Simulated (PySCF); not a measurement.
# How long does PBE0 take for GeH3ClF?

GeH3ClF has 6 atoms, and is taken here with a charge of −1 and with spin multiplicity 1. An NMR calculation at the PBE0/aug-pcSseg-2 level (259 basis functions) finished in 59 s in PySCF, on 1 thread of an Arm Neoverse N1. Every run below took under five minutes.

Neighbour distances: Ge–Cl 2.57 Å, Ge–F 1.86 Å, Ge–H 1.53 Å. TDDFT calculation with polarisability, run with PySCF 2.14.0 (with in-house routines). Settings: def2-TZVPD (167 functions); density fitting. CAM-B3LYP (6 singlets and 2 triplets) took 27 s on 1 thread of an Arm Neoverse N1. Result: lowest singlet excitation 6.00 eV, HOMO–LUMO gap 8.67 eV.

The geometry is the same as above. NMR calculation with field gradients, computed with PySCF 2.14.0 (with in-house routines). Settings: aug-pcSseg-2 (259 functions); density fitting. PBE0 took 59 s on 1 thread of an Arm Neoverse N1. Result: mean H shielding 25.41 ppm, HOMO–LUMO gap 5.72 eV.

Times are wall-clock times, each measured once on a shared host, where other jobs can slow it. The results hold for the settings shown, and need not be converged.
